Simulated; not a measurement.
# How long does RPA@HSE06 take for Ga7Sb7?

Ga7Sb7 has 14 atoms, and is taken here as neutral and with spin multiplicity 1. A run at the RPA@HSE06/def2-mTZVPP level (504 basis functions) needed 30 s, on one NVIDIA H100 GPU and 2 threads of an AMD EPYC 7R13 (Zen 3).

Neighbour distances: Sb–Sb 2.96 Å, Ga–Sb 2.59 to 3.26 Å, Ga–Ga 2.79 to 3.03 Å. Single point with forces, computed with an electronic-structure code. Settings: def2-TZVPP (686 functions); no search from other starts; density fitting; core potential. B3LYP5 took 14 s on one NVIDIA H100 GPU and 2 threads of an AMD EPYC 7R13 (Zen 3). Result: energy −15155.68452 hartree, dipole 2.94 D.

Another geometry was used too. Neighbour distances: Sb–Sb 2.94 Å, Ga–Sb 2.60 to 3.26 Å, Ga–Ga 2.77 to 3.04 Å. The geometry need not be a minimum. Single point, computed with an electronic-structure code. Settings: def2-mTZVPP (504 functions); unrestricted; no search from other starts; density fitting; scalar-relativistic; core potential. RPA@HSE06 (91 frozen orbitals) took 30 s on one NVIDIA H100 GPU and 2 threads of an AMD EPYC 7R13 (Zen 3). Result: energy −15246.69270 hartree, correlation energy −3.38824 hartree.

The RPA@HSE06/def2-mTZVPP run was launched with `dft run in.yaml --threads 2 --pin off --events-out ev --progress --plain --max-ram 32768MiB --backend cuda --devices 0, --max-vram 18GiB`.

Each time is the wall time of a single run on a host shared with other jobs, which makes it rough. Other jobs may have used the GPU too. The program was a development build of December 2026, and later builds may differ in speed. The results hold for the settings shown, and need not be converged.
